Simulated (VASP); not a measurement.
# CaLa2MoO6 at 2 levels of theory: results, times and hardware

The system is a crystal of composition CaLa2MoO6. A run at the HSE06 level (10 atoms, 2×2×2 k mesh) finished in 9.4 min in VASP, with 1 MPI rank on an Intel Xeon Platinum 8488C (Sapphire Rapids). Every run below took under ten minutes.

Cell: 10 atoms, space group Fm-3m, edges of 5.773 Å, angles of 60°, 13.61 Å³ per atom. Single points with forces and stress, run with VASP 6.6.1. Settings: no spin polarisation.

| Method | Basis | k mesh | Gap (eV) | Pressure (GPa) | Largest force (eV/Å) | Wall time | Hardware | Notes |
| --- | --- | --- | --- | --- | --- | --- | --- | --- |
| PBE | PAW (Ca_sv, La, Mo_sv, O), 600 eV | 7×7×7 | none | 12.1 | 3.390 | 5.6 min | 1 MPI rank, Intel Xeon | also fields on a grid |
| HSE06 | PAW (Ca_sv, La, Mo_sv, O), 520 eV | 2×2×2 | none | 6.6 | 2.832 | 9.4 min | 1 MPI rank, Intel Xeon Platinum 8488C (Sapphire Rapids) | PRECFOCK = Fast |

No ratio is drawn from the two times, since the runs differ in hardware and settings. The forces show that the atoms are well away from equilibrium. The time of HSE06 includes a first step with PBE, which took 38 s.

Each step of the HSE06 run was launched with `mpirun -np 1 vasp_std > vasp.out`.

Each time is the wall time of a single run on a shared host, where other jobs can slow it. The 2×2×2 mesh is coarse, and a denser one would cost more. The results hold for the settings shown, and need not be converged.
